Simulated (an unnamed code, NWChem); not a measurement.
# CH6GeO2: M06-2X and B3LYP

CH6GeO2 has 10 atoms, and is taken here as neutral and with spin multiplicity 1. A geometry optimisation at the B3LYP-D4/def2-SVP level (104 basis functions) needed 59 s in the unnamed code, on 2 threads of an Arm Neoverse V1.

Neighbour distances at the start: Ge–O 1.79 to 1.82 Å, O–H 0.97 Å, C–H 1.10 to 1.11 Å. No bond of normal length joins GeH2O2 and CH4, which come within 2.75 Å. Geometry optimisation, computed with the unnamed code. Settings: def2-SVP (104 functions). B3LYP-D4 took 59 s on 2 threads of an Arm Neoverse V1. Result: energy −2268.86745 hartree, dipole 2.07 D.

Another geometry was used too. Neighbour distances: Ge–O 1.79 Å, O–H 0.96 Å, C–H 1.09 Å. No bond of normal length joins GeH2O2 and CH4, which come within 2.19 Å. Single point, computed with NWChem 7.3.0. Settings: def2-SVPD, M06-2X. Result: energy −2268.73934 hartree.

The B3LYP-D4/def2-SVP run was launched with `dft run input.yaml --threads 2 --pin off --max-ram 3072MiB --backend cpu --events-out ev --progress --plain --runs-dir out`.

Each time is the wall time of a single run on a host shared with other jobs, which makes it rough. The times of the unnamed code are those of a development build of December 2026. Unless noted, its times include a search for a lower state from other starts. Results belong to these settings; their convergence is not shown here.
